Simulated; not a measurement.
# The cost of calculations on C4H7BO3

C4H7BO3 (SMILES C=CC1COB(O)O1) has 15 atoms, and is taken here as neutral and with spin multiplicity 3, which need not be its ground state. A run at the PBE0/def2-SVPD level (225 basis functions) took 2.5 s, on 4 threads of an AMD EPYC 9R45 (Zen 5). Every run below took under ten seconds.

Neighbour distances include: C–O 1.42 Å, B–O 1.35 to 1.38 Å, C–C 1.33 to 1.57 Å, O–H 0.96 Å. Single point, computed with an electronic-structure code. Settings: def2-SVPD (225 functions); unrestricted. PBE0 took 2.5 s on 4 threads of an AMD EPYC 9R45 (Zen 5). Result: energy −406.39168 hartree.

Another geometry was used too. Neighbour distances include: C–O 1.41 Å, B–O 1.34 to 1.38 Å, C–C 1.32 to 1.56 Å, O–H 0.96 Å. Single point, computed with an electronic-structure code. Settings: def2-SVP (147 functions); unrestricted; no search from other starts. r²SCAN-D4 took 1.3 s on 4 threads of an AMD EPYC 9R45 (Zen 5). Result: energy −406.59535 hartree.

The PBE0/def2-SVPD run was launched with `dft run input.yaml --threads 4 --pin off --max-ram 7830MiB --events-out events.jsonl --progress --plain --runs-dir runs`.

Each time is the wall time of a single run on a host shared with other jobs, which makes it rough. The program was a development build of December 2026, and later builds may differ in speed. Unless noted, its times include a search for a lower state from other starts. The results hold for the settings shown, and need not be converged.
